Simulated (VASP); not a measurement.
# Timings for SiF4: PBE, HSE06 and more

The system is SiF4 in a periodic box. A run at the HSE06 level (5 atoms, 1×1×1 k mesh) took 65 s in VASP, on one NVIDIA H100 GPU and 1 MPI rank on an Intel Xeon Platinum 8481C (Sapphire Rapids).

Starting cell: 5 atoms, edges of 10.000, 10.500 and 11.000 Å, angles of 90°. Relaxations of the atoms, computed with VASP 6.6.1. Settings: plane waves to 520 eV with PAW (F, Si); a 1×1×1 k mesh; no spin polarisation.
- LDA: 3.8 min with 1 MPI rank on an AMD EPYC 7R13 (Zen 3); gap 9.39 eV
- PBE-D3(BJ): 2.2 min with 1 MPI rank on an Intel Xeon 6975P-C (Granite Rapids); gap 9.13 eV
- r²SCAN: 11 min with 1 MPI rank on an Intel Xeon 6975P-C (Granite Rapids); gap 10.41 eV

No ratio to PBE-D3(BJ) is drawn for r²SCAN, since the runs differ in settings. The gap is 1.28 eV wider with r²SCAN than with PBE-D3(BJ).

Another structure of this composition: 5 atoms, edges of 11.000, 11.500 and 12.000 Å, angles of 90°. Single point with forces and stress, run with VASP 6.6.1. Settings: plane waves to 520 eV with PAW (F, Si); a 1×1×1 k mesh; no spin polarisation. HSE06 (PRECFOCK = Fast) took 65 s on one NVIDIA H100 GPU and 1 MPI rank on an Intel Xeon Platinum 8481C (Sapphire Rapids). Result: gap 11.50 eV, largest force 0.223 eV/Å.

The time of HSE06 includes a first step with PBE, which took 18 s.

Each step of the HSE06 run was launched with `mpirun -np 1 vasp_gam > vasp.out`.

Each time is the wall time of a single run on a host shared with other jobs, which makes it rough. Other jobs may have used the GPU too. Gaps lie between the cell's highest filled and lowest empty level on the k mesh. The results hold for the settings shown, and need not be converged.
